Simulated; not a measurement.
# The cost of calculations on Li2Te

Li2Te has 3 atoms, and is taken here with a charge of +1 and with spin multiplicity 2. A run at the CCSD(T)/def2-TZVPP level (88 basis functions) needed 2.5 s, on 4 threads of an Arm Neoverse V2, building on an earlier run. Every run below took under ten seconds.

Neighbour distances: Li–Te 2.44 Å. Single points, computed with an electronic-structure code. Settings: unrestricted; core potential. Hardware for each run: 4 threads of an Arm Neoverse V2.

| Method | Basis | Energy (hartree) | Correlation energy (hartree) | Wall time | Notes |
| --- | --- | --- | --- | --- | --- |
| PBE-D4 | def2-TZVP (78 functions) | −282.85521 | – | 0.65 s | no search from other starts; started from an earlier run |
| r²SCAN-D4 | def2-TZVP (78 functions) | −283.00916 | – | 1.6 s | no search from other starts; started from an earlier run |
| PBE0-D4 | def2-TZVP (78 functions) | −282.88692 | – | 0.85 s |  |
| CCSD(T) | def2-TZVPP (88 functions) | −282.30119 | −0.50305 | 2.5 s | 4 frozen orbitals; no search from other starts; started from an earlier run |

No ratio to PBE-D4/def2-TZVP is drawn for r²SCAN-D4/def2-TZVP, PBE0-D4/def2-TZVP or CCSD(T)/def2-TZVPP, because of different settings or a start from an earlier run.

The CCSD(T)/def2-TZVPP run was launched with `dft run in.yaml --threads 4 --pin off --events-out ev --progress --plain --max-ram 3916MiB`.

Each time is the wall time of a single run on a shared host, where other jobs can slow it. The program was a development build of December 2026, and later builds may differ in speed. Unless noted, its times include a search for a lower state from other starts. The results hold for the settings shown, and need not be converged.
